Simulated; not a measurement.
# The cost of calculations on CH7ClMgSi2

CH7ClMgSi2 has 12 atoms, and is taken here with a charge of +2 and with spin multiplicity 1. A run at the B3LYP-D4/def2-SVP level (121 basis functions) finished in 6.2 s, on 1 thread of an AMD EPYC 9R45 (Zen 5). Every run below took under a minute.

Neighbour distances include: Si–Cl 2.10 Å, Si–Si 2.35 Å, Si–C 1.88 Å, Si–H 1.49 to 1.50 Å. No bond of normal length joins CH7ClSi2 and Mg, which come within 3.75 Å. Single point with forces, run with an electronic-structure code. Settings: def2-SVP (121 functions). B3LYP-D4 took 6.2 s on 1 thread of an AMD EPYC 9R45 (Zen 5). Result: energy −1280.52933 hartree.

Another geometry was used too. Neighbour distances include: Si–Cl 2.10 Å, Si–Si 2.35 Å, Si–C 1.88 Å, Si–H 1.50 to 1.51 Å. No bond of normal length joins CH7ClSi2 and Mg, which come within 2.66 Å. Single point with forces, computed with an electronic-structure code. Settings: def2-SVP (121 functions). PBE-D4 took 13 s on 1 thread of an Arm Neoverse V2. Result: energy −1279.78888 hartree.

The B3LYP-D4 run was launched with `dft run input.yaml --threads 1 --pin off --max-ram 2560MiB --backend cpu --events-out ev --progress --plain --runs-dir out`.

Times are wall-clock times, each measured once on a host shared with other jobs, which makes it rough. The program was a development build of December 2026, and later builds may differ in speed. Unless noted, its times include a search for a lower state from other starts. The results hold for the settings shown, and need not be converged.
